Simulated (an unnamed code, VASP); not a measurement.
# Timings for OsSe2: PBE0

The system is a crystal of composition OsSe2. A run at the PBE0 level (6 atoms, 2×2×3 k mesh) took 12 min in VASP, with 1 MPI rank on an AMD EPYC 7R13 (Zen 3).

Starting cell: 6 atoms, space group P4_2/mnm, edges of 5.521, 5.521 and 3.942 Å, angles of 90°, 20.03 Å³ per atom. Relaxation of cell and atoms, run with the unnamed code. Settings: plane waves to 420 eV with PAW; a 6×6×10 k mesh; no spin polarisation; PBEsol. Result: relaxed volume 20.00 Å³/atom, no gap.

Another cell: 6 atoms, space group P4_2/mnm, edges of 6.088, 6.088 and 4.306 Å, angles of 90°, 26.60 Å³ per atom. Single point with forces and stress, run with VASP 6.6.1. Settings: plane waves to 520 eV with PAW (Os, Se); a 2×2×3 k mesh; no spin polarisation. PBE0 took 12 min with 1 MPI rank on an AMD EPYC 7R13 (Zen 3). Result: no gap, pressure −21.5 GPa, largest force 0.052 eV/Å.

The time of PBE0 includes a first step with PBE, which took 23 s. A busy host probably lengthened the run of PBE0.

Each step of the PBE0 run was launched with `mpirun -np 1 vasp_std > vasp.out`.

Each time is the wall time of a single run on a shared host, where other jobs can slow it. The unnamed code was a development build of December 2026. The 2×2×3 mesh is coarse, and a denser one would cost more. Results belong to these settings; their convergence is not shown here.
